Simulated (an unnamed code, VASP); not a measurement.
# Timings for GeTe: PBE, G₀W₀+BSE@PBEsol and more

The system is a crystal of composition GeTe. A run at the G₀W₀+BSE@PBEsol level (2 atoms, 4×4×4 k mesh) finished in 9.6 min in VASP, with 1 MPI rank on an AMD EPYC 9R45 (Zen 5).

Cell: 2 atoms, space group R3m, edges of 4.403 Å, angles of 56.8°, 27.95 Å³ per atom. Single points, run with VASP 6.6.1. Settings: no spin polarisation.

| Method | Basis | k mesh | Gap (eV) | Lowest direct exciton (eV) | Pressure (GPa) | Largest force (eV/Å) | Wall time | Hardware | Notes |
| --- | --- | --- | --- | --- | --- | --- | --- | --- | --- |
| PBE | PAW (Ge_d_GW, Te_GW), 450 eV | 4×4×4 | 0.78 | – | – | 0.024 | 12 s | 1 MPI rank, Intel Xeon Platinum 8488C (Sapphire Rapids) | also forces, stress and fields on a grid |
| r²SCAN | PAW (Ge_d, Te), 450 eV | 7×7×7 | – | – | −0.1 | 0.013 | 90 s | 1 MPI rank, Intel Xeon Platinum 8488C (Sapphire Rapids) | also forces and stress |
| HSE06 | PAW (Ge_d, Te), 520 eV | 6×6×6 | 0.85 | – | −0.5 | 0.018 | 72 min | 1 MPI rank, Intel Xeon 6975P-C (Granite Rapids) | PRECFOCK = Fast; also forces, stress and bands on a path |
| PBE0 | PAW (Ge_d, Te), 410 eV | 6×6×6 | 1.40 | – | −0.6 | 0.047 | 26 min | 4 MPI ranks, Intel Xeon Platinum 8259CL (Cascade Lake) | also forces, stress and fields on a grid |
| G₀W₀@HSE06 | PAW (Ge_d_GW, Te_GW), 450 eV | 4×4×4 | 0.96 | – | – | – | 57 min | 1 MPI rank, Intel Xeon Platinum 8488C (Sapphire Rapids) | 198 bands; screening to 100 eV; PRECFOCK = Fast |
| G₀W₀@PBE | PAW (Ge_d_GW, Te_GW), 450 eV | 6×6×6 | 0.66 | – | – | – | 36 min | 1 MPI rank, Intel Xeon Platinum 8488C (Sapphire Rapids) | 118 bands; screening to 90 eV; PRECFOCK = Fast |
| evGW₀@PBE | PAW (Ge_d_GW, Te_GW), 500 eV | 4×4×4 | 0.94 | – | – | – | 16 min | 4 MPI ranks, Intel Xeon Platinum 8488C (Sapphire Rapids) | 243 bands; screening to 150 eV; 4 iterations; PRECFOCK = Fast |
| G₀W₀+BSE@PBEsol | PAW (Ge_d_GW, Te_GW), 450 eV | 4×4×4 | 0.91 | 0.84 | – | – | 9.6 min | 1 MPI rank, AMD EPYC 9R45 (Zen 5) | 243 bands; screening to 150 eV; BSE over 4 filled and 4 empty bands; PRECFOCK = Fast in GW |

No ratio to PBE is drawn for the higher levels, since the runs differ in hardware or settings. The 0.96 eV of G₀W₀@HSE06 is a quasiparticle gap; its starting point has 1.07 eV. The exciton of G₀W₀+BSE@PBEsol is to be compared with that run's direct quasiparticle gap of 0.91 eV. The times of r²SCAN, HSE06 and PBE0 include a first step with PBE, which took 22 s, 9.9 s and 6.5 s. Of the 9.6 min for G₀W₀+BSE@PBEsol, the GW step itself took 8.5 min and the BSE step took 17 s.

Another cell: 2 atoms, space group R3m, edges of 4.362 Å, angles of 57.1°, 27.40 Å³ per atom. Single points, run with the unnamed code. Settings: no spin polarisation.

| Method | Basis | k mesh | Gap (eV) | Pressure (GPa) | Largest force (eV/Å) | Hardware | Notes |
| --- | --- | --- | --- | --- | --- | --- | --- |
| PBE | PAW, 420 eV | 8×8×8 | 0.52 | 1.8 | 0.205 | 4 threads, AMD EPYC 9R14 (Zen 4) | also forces, stress, bands on a path and fields on a grid |
| r²SCAN | PAW, 500 eV | 8×8×8 | 0.57 | 0.8 | 0.036 | 4 threads, AMD EPYC 9R14 (Zen 4) | also forces, stress and bands on a path |
| HF | PAW, 420 eV | 6×6×6 | 4.16 | 7.0 | 0.524 | 4 threads, AMD EPYC 9R14 (Zen 4) | also forces, stress and bands on a path |
| PBE0 | PAW, 420 eV | 6×6×6 | 1.33 | 0.5 | 0.032 | 4 threads, AMD EPYC 9R14 (Zen 4) | also forces, stress and bands on a path |
| PBE0 | PAW, 420 eV | 6×6×6 | 1.33 | 0.5 | 0.032 | 1 × NVIDIA H100 + 2 threads, AMD EPYC 7R13 (Zen 3) | also forces, stress and bands on a path |
| G₀W₀@PBE | PAW, 420 eV | 4×4×4 | 0.90 | – | – | 4 threads, AMD EPYC 9R14 (Zen 4) | 406 empty bands; screening to 220 eV; contour deformation |

The 0.90 eV of G₀W₀@PBE is a quasiparticle gap; its starting point has 0.74 eV.

Starting cell: 2 atoms, space group R3m, edges of 4.403 Å, angles of 56.8°, 27.95 Å³ per atom. Relaxations of cell and atoms, computed with the unnamed code. Further output: fields on a grid. Settings: a 12×12×12 k mesh; no spin polarisation.

| Method | Basis | Relaxed volume (Å³/atom) | Gap (eV) | Hardware |
| --- | --- | --- | --- | --- |
| PBE-D3(BJ) | PAW, 420 eV | 28.41 | 0.62 | 2 threads, Intel Xeon Platinum 8375C (Ice Lake) |
| r²SCAN | PAW, 500 eV | 27.97 | 0.67 | 1 thread, AMD EPYC 9R45 (Zen 5) |

Starting cell: 2 atoms, space group R3m, edges of 4.233 Å, angles of 58.9°, 26.13 Å³ per atom. Relaxation of cell and atoms, run with the unnamed code. Settings: plane waves to 420 eV with PAW; a 6×6×6 k mesh; no spin polarisation; HSE06 on 8 threads of an Intel Xeon 6975P-C (Granite Rapids). Result: relaxed volume 27.73 Å³/atom, gap 0.84 eV.

Each step of the G₀W₀+BSE@PBEsol run was launched with `mpirun -np 1 vasp_std > vasp.out`.

Each time is the wall time of a single run on a shared host, where other jobs can slow it. Gaps are read on the k mesh, which can miss the band edges. The results hold for the settings shown, and need not be converged.
